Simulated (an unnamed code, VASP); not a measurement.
How long does G₀W₀@PBE take for SiSe2?

The system is a crystal of composition SiSe2. A run at the G₀W₀@PBE level (3 atoms, 6×6×4 k mesh) needed 1.8 min in the unnamed code, on one NVIDIA H100 GPU and 2 threads of an AMD EPYC 7R13 (Zen 3).

Cell: 3 atoms, space group P-3m1, edges of 3.484, 3.484 and 6.186 Å, angles of 90°, 90° and 120°, 21.67 Å³ per atom. Single points, computed with the unnamed code. Settings: a 6×6×4 k mesh; no spin polarisation.

Method       Basis        Gap (eV)  Pressure (GPa)  Largest force (eV/Å)  Wall time  Hardware                                            Notes
PBE          PAW, 420 eV  0.47      2.5             0.153                 1.2 s      4 threads, Arm Neoverse N1                          also forces and stress
r²SCAN       PAW, 500 eV  0.79      0.9             0.075                 2.7 s      4 threads, Arm Neoverse N1                          also forces and stress
HF           PAW, 420 eV  6.47      1.4             0.923                 1.9 min    2 threads, Arm Neoverse V1                          also forces, stress and bands on a path
HSE06        PAW, 420 eV  1.12      −0.5            0.291                 1.7 min    2 threads, Arm Neoverse V1                          also forces, stress, bands on a path and fields on a grid
PBE0         PAW, 420 eV  1.79      −0.6            0.308                 1.7 min    2 threads, Arm Neoverse V1                          also forces, stress and bands on a path
G₀W₀@PBE     PAW, 420 eV  1.25      –               –                     1.8 min    1 × NVIDIA H100 + 2 threads, AMD EPYC 7R13 (Zen 3)  691 empty bands; screening to 260 eV; contour deformation
G₀W₀@PBE0    PAW, 420 eV  1.69      –               –                     86 s       1 × NVIDIA H100 + 2 threads, AMD EPYC 7R13 (Zen 3)  356 empty bands; screening to 180 eV; contour deformation
G₀W₀@r²SCAN  PAW, 500 eV  1.38      –               –                     48 s       1 × NVIDIA H100 + 2 threads, AMD EPYC 7R13 (Zen 3)  356 empty bands; screening to 180 eV; contour deformation

On like hardware and at like settings, PBE0 took about 0.89 times as long as HF. A ratio under one can come from fewer iterations or a quieter host. No ratio to HF is drawn for the other higher levels, since the runs differ in hardware or settings. From PBE to HSE06 the gap goes from 0.47 to 1.12 eV. The 1.25 eV of G₀W₀@PBE is a quasiparticle gap; its starting point has 0.47 eV.

The cell is the same as above. Single points with forces and stress, run with VASP 6.6.1. Settings: no spin polarisation.

Method        Basis                 k mesh   Gap (eV)  Pressure (GPa)  Largest force (eV/Å)
PBE           PAW (Se, Si), 520 eV  12×12×4  0.47      2.5             0.202
r²SCAN+rVV10  PAW (Se, Si), 520 eV  12×12×4  0.76      0.2             0.022
HF            PAW (Se, Si), 400 eV  6×6×4    6.58      −0.1            1.085
HSE06         PAW (Se, Si), 400 eV  6×6×4    1.13      −0.7            0.320

From PBE to r²SCAN+rVV10 the gap goes from 0.47 to 0.76 eV.

Starting cell: 3 atoms, space group P-3m1, edges of 3.991, 3.991 and 6.256 Å, angles of 90°, 90° and 120°, 28.76 Å³ per atom. Relaxation of cell and atoms, computed with the unnamed code. Further output: DOS, Bader charges, populations and fields on a grid. Settings: plane waves to 500 eV with PAW; a 9×9×5 k mesh; no spin polarisation; started from an earlier run. r²SCAN took 79 s on 2 threads of an Arm Neoverse V1. Result: relaxed volume 22.86 Å³/atom, gap 0.86 eV.

The r²SCAN (relaxation) run was launched with:
    dft run input.yaml --threads 2 --pin off --max-ram 3584MiB --backend cpu --events-out ev --progress --plain --runs-dir out

Times are wall-clock times, each measured once on a host shared with other jobs, which makes it rough. Other jobs may have used the GPU too. The times of the unnamed code are those of a development build of December 2026. Gaps are read on the k mesh, which can miss the band edges. Results belong to these settings; their convergence is not shown here.
